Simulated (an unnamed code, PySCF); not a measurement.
# C3H6F2: results and run times by method

C3H6F2 (SMILES CC(F)CF) has 11 atoms, and is taken here as neutral and with spin multiplicity 1. A run at the CCSD(T)/def2-TZVPP level (239 basis functions) took 49 s in the unnamed code, on 4 threads of an AMD EPYC 9R45 (Zen 5).

Neighbour distances: C–F 1.38 to 1.39 Å, C–C 1.50 to 1.51 Å, C–H 1.09 to 1.10 Å. Single points, run with the unnamed code. Hardware for each run: 4 threads of an AMD EPYC 9R45 (Zen 5).

| Method | Basis | Energy (hartree) | Correlation energy (hartree) | HOMO–LUMO gap (eV) | Dipole (D) | Wall time | Notes |
| --- | --- | --- | --- | --- | --- | --- | --- |
| PBE-D4 | def2-TZVPP (239 functions) | −317.39716 | – | 8.04 | 0.44 | 1.0 s | also forces |
| r²SCAN-D4 | def2-TZVPP (239 functions) | −317.59087 | – | 8.90 | 0.46 | 1.6 s | also forces |
| B3LYP-D4 | def2-TZVPP (239 functions) | −317.76317 | – | 10.17 | 0.45 | 1.6 s | also forces |
| PBE0-D4 | def2-TZVPP (239 functions) | −317.41548 | – | 10.74 | – | 1.1 s |  |
| ωB97X-V | def2-TZVPP (239 functions) | −317.64747 | – | 15.11 | – | 2.6 s |  |
| B2PLYP | def2-TZVPP (239 functions) | −317.52783 | – | – | – | 2.0 s | 5 frozen orbitals |
| MP2 | def2-QZVPP (465 functions) | −317.21466 | −1.09538 | – | – | 10 s | 5 frozen orbitals |
| CCSD(T) | def2-TZVPP (239 functions) | −317.18758 | −1.08242 | – | – | 49 s | 5 frozen orbitals |

On like hardware and at like settings, r²SCAN-D4/def2-TZVPP took about 1.6 times as long as PBE-D4/def2-TZVPP, and B3LYP-D4/def2-TZVPP about 1.6 times. No ratio to PBE-D4/def2-TZVPP is drawn for the other higher levels, since the runs differ in settings.

Another geometry was used too. Neighbour distances: C–F 1.37 to 1.38 Å, C–C 1.51 Å, C–H 1.10 to 1.11 Å. NMR calculation, computed with PySCF 2.14.0 (with in-house routines). Settings: pcSseg-2 (264 functions); density fitting; BHandHLYP. Result: mean C shielding 119.1 ppm, mean H shielding 28.74 ppm, HOMO–LUMO gap 11.88 eV.

The CCSD(T)/def2-TZVPP run was launched with `dft run in.yaml --threads 4 --pin off --events-out ev --progress --plain --max-ram 10444MiB`.

Each time is the wall time of a single run on a shared host, where other jobs can slow it. The times of the unnamed code are those of a development build of December 2026. Unless noted, its times include a search for a lower state from other starts. Results belong to these settings; their convergence is not shown here.
